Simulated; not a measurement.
Timings for CH8BNO3: r²SCAN, CCSD(T) and more

CH8BNO3 (SMILES [NH3+][B-](O)(O)CO) has 14 atoms, and is taken here as neutral and with spin multiplicity 1. A run at the CCSD(T)/def2-SVP level (124 basis functions) needed 31 s, on 2 threads of an Arm Neoverse V1. Every run below took under a minute.

Neighbour distances include: C–O 1.43 Å, B–O 1.42 to 1.43 Å, B–N 1.71 Å, B–C 1.62 Å. Single points, run with an electronic-structure code. Each run used 2 threads of an Arm Neoverse V1.

Method   Basis                       Energy (hartree)  Correlation energy (hartree)  Wall time  Notes
MP2      def2-TZVPP (298 functions)  −347.74798        −1.24132                      10 s       6 frozen orbitals
CCSD(T)  def2-SVP (124 functions)    −347.14217        −1.05087                      31 s       6 frozen orbitals

No ratio is drawn from the two times, since the runs differ in settings.

Another geometry was used too. Neighbour distances include: C–O 1.44 Å, B–O 1.39 to 1.41 Å, B–N 1.91 Å, B–C 1.63 Å. Single point, computed with an electronic-structure code. Settings: def2-SVP (124 functions); no search from other starts. r²SCAN-D4 took 2.3 s on 2 threads of an Arm Neoverse V1. Result: energy −347.84957 hartree, HOMO–LUMO gap 6.15 eV.

The CCSD(T)/def2-SVP run was launched with:
    dft run input.yaml --threads 2 --pin off --max-ram 5220MiB --events-out events.jsonl --progress --plain --runs-dir runs

Each time is the wall time of a single run on a shared host, where other jobs can slow it. The times of the program are those of a development build of December 2026. Unless noted, its times include a search for a lower state from other starts. Results belong to these settings; their convergence is not shown here.
